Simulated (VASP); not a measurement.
# The cost of calculations on ZnSe7

The system is a crystal of composition ZnSe7. A run at the r²SCAN level (8 atoms, 6×6×6 k mesh) took 12 min in VASP, with 1 MPI rank on an Intel Xeon.

Cell: 8 atoms, space group Cmmm, edges of 5.085, 5.085 and 7.016 Å, angles of 90°, 90° and 88.8°, 22.67 Å³ per atom. Single points with forces and stress, computed with VASP 6.6.1. Settings: a 6×6×6 k mesh; no spin polarisation.

| Method | Basis | Gap (eV) | Pressure (GPa) | Largest force (eV/Å) | Wall time | Hardware | Notes |
| --- | --- | --- | --- | --- | --- | --- | --- |
| PBE | PAW (Se, Zn), 520 eV | none | 0.0 | 0.005 | 2.6 min | 1 MPI rank, Intel Xeon 6975P-C (Granite Rapids) |  |
| r²SCAN | PAW (Se, Zn), 550 eV | none | −1.3 | 0.096 | 12 min | 1 MPI rank, Intel Xeon | also fields on a grid |

No cost ratio is given, since the runs differ in hardware and settings. The time of r²SCAN includes a first step with PBE, which took 3.2 min.

Each step of the r²SCAN run was launched with `mpirun -np 1 vasp_std > vasp.out`.

Each time is the wall time of a single run on a shared host, where other jobs can slow it. The results hold for the settings shown, and need not be converged.
